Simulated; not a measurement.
How long does r²SCAN take for TaNbN2?

The system is a crystal of composition TaNbN2. A run at the r²SCAN level (12 atoms, 6×6×6 k mesh) took 24 s, on 1 thread of an Intel Xeon 6975P-C (Granite Rapids). Every run below took under a minute.

Cell: 12 atoms, space group P31m, edges of 5.236, 5.236 and 5.836 Å, angles of 90°, 90° and 120°, 11.55 Å³ per atom. Single points with forces and stress, run with an electronic-structure code. Settings: no spin polarisation. Each run used 1 thread of an Intel Xeon 6975P-C (Granite Rapids).

Method  Basis        k mesh  Gap (eV)  Pressure (GPa)  Largest force (eV/Å)  Wall time
PBE     PAW, 420 eV  6×6×4   none      0.0             0.031                 8.9 s
r²SCAN  PAW, 500 eV  6×6×6   none      −3.5            0.114                 24 s

No cost ratio is given, since the runs differ in settings.

The r²SCAN run was launched with:
    dft run input.yaml --threads 1 --pin off --max-ram 2560MiB --backend cpu --events-out ev --progress --plain --runs-dir out

Times are wall-clock times, each measured once on a host shared with other jobs, which makes it rough. The times of the program are those of a development build of December 2026. Results belong to these settings; their convergence is not shown here.
